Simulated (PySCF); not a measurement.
# AsS3O: results and run times by method

AsS3O (SMILES [O-][As](=S)([S-])[S-]) has 5 atoms, and is taken here with a charge of −3 and with spin multiplicity 1. An NMR calculation at the PBE0/pcSseg-1 level (130 basis functions) finished in 6.8 s in PySCF, on 1 thread of an Intel Xeon 6975P-C (Granite Rapids). Every run below took under a minute.

Neighbour distances: As–S 2.24 Å, As–O 1.68 Å. NMR calculations, run with PySCF 2.14.0 (with in-house routines). Settings: density fitting. Each one ran with 1 thread of an Intel Xeon 6975P-C (Granite Rapids).

| Method | Basis | HOMO–LUMO gap (eV) | Wall time | Notes |
| --- | --- | --- | --- | --- |
| PBE0 | pcSseg-1 (130 functions) | 5.10 | 6.8 s | continuum solvent, dimethylsulfoxide |
| mPW1PW91 | pcSseg-2 (228 functions) | 4.64 | 18 s |  |

No ratio is drawn from the two times, since the runs differ in settings.

Each time is the wall time of a single run on a shared host, where other jobs can slow it. The results hold for the settings shown, and need not be converged.
